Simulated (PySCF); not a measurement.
# Timings for C7H6F2O: revPBE, HSE06 and more

C7H6F2O (SMILES C=C1C=CC1=C(F)OCF) has 16 atoms, and is taken here as neutral and with spin multiplicity 1. An NMR calculation at the HSE06/IGLO-II level (256 basis functions) needed 84 s in PySCF, on 1 thread of an Arm Neoverse V1. Every run below took under five minutes.

Neighbour distances: C–F 1.36 to 1.37 Å, C–O 1.36 to 1.38 Å, C–C 1.32 to 1.49 Å, C–H 1.07 to 1.10 Å. NMR calculations, computed with PySCF 2.14.0 (with in-house routines). Settings: density fitting. Each one ran with 1 thread of an Arm Neoverse V1.

| Method | Basis | Mean C shielding (ppm) | Mean H shielding (ppm) | HOMO–LUMO gap (eV) | Wall time | Notes |
| --- | --- | --- | --- | --- | --- | --- |
| revPBE | 6-311G** (216 functions) | 60.2 | 26.20 | 3.63 | 37 s |  |
| HSE06 | IGLO-II (256 functions) | 57.7 | 26.20 | 4.81 | 84 s | also field gradients and a triplet excitation |
| PBE0 | pcSseg-1 (200 functions) | 55.4 | 25.59 | 5.62 | 31 s | continuum solvent, cyclohexane; also field gradients |

No ratio to revPBE/6-311G** is drawn for HSE06/IGLO-II or PBE0/pcSseg-1, since the runs differ in settings.

Each time is the wall time of a single run on a shared host, where other jobs can slow it. Results belong to these settings; their convergence is not shown here.
